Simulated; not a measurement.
# What HF and r²SCAN cost for CH3MgSi

CH3MgSi has 6 atoms, and is taken here with a charge of +1 and with spin multiplicity 1. A run at the r²SCAN-D4/def2-SVP level (65 basis functions) took 1.6 s, on 1 thread of an Arm Neoverse V2. Every run below took under ten seconds.

Neighbour distances include: Mg–Si 2.66 Å, Si–C 1.78 Å, Mg–C 2.29 Å, Mg–H 1.58 Å. Single points, computed with an electronic-structure code. Each run used 1 thread of an Arm Neoverse V2.

| Method | Basis | Energy (hartree) | Wall time | Notes |
| --- | --- | --- | --- | --- |
| r²SCAN-D4 | def2-SVP (65 functions) | −528.85291 | 1.6 s | no search from other starts |
| HF | STO-3G (26 functions) | −521.65214 | 0.10 s |  |

No ratio is drawn from the two times, since the runs differ in settings.

The r²SCAN-D4/def2-SVP run was launched with `dft run input.yaml --threads 1 --pin off --max-ram 2610MiB --events-out events.jsonl --progress --plain --runs-dir runs`.

Each time is the wall time of a single run on a shared host, where other jobs can slow it. The times of the program are those of a development build of December 2026. Unless noted, its times include a search for a lower state from other starts. Results belong to these settings; their convergence is not shown here.
